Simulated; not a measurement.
# How long does PBE0 take for Si2H6OF?

Si2H6OF (SMILES F[SiH2][OH+][SiH3]) has 10 atoms, and is taken here with a charge of +1 and with spin multiplicity 3, which need not be its ground state. A run at the PBE0/def2-TZVPD level (220 basis functions) needed 59 s, on 1 thread of an Arm Neoverse V1. Every run below took under a minute.

Neighbour distances: Si–F 1.61 Å, Si–O 1.82 to 1.85 Å, Si–H 1.48 Å, O–H 0.99 Å. Single point, computed with an electronic-structure code. Settings: def2-TZVPD (220 functions); unrestricted. PBE0 took 59 s on 1 thread of an Arm Neoverse V1. Result: energy −756.90757 hartree.

Another geometry was used too. Neighbour distances: Si–F 1.59 Å, Si–O 1.76 to 1.83 Å, Si–H 1.44 to 1.46 Å, O–H 0.97 Å. Single point, run with an electronic-structure code. Settings: def2-SVP (94 functions); unrestricted; no search from other starts. r²SCAN-D4 took 6.3 s on 1 thread of an Arm Neoverse V1. Result: energy −756.76658 hartree.

The PBE0/def2-TZVPD run was launched with `dft run input.yaml --threads 1 --pin off --max-ram 2610MiB --events-out events.jsonl --progress --plain --runs-dir runs`.

Times are wall-clock times, each measured once on a host shared with other jobs, which makes it rough. The program was a development build of December 2026, and later builds may differ in speed. Unless noted, its times include a search for a lower state from other starts. Results belong to these settings; their convergence is not shown here.
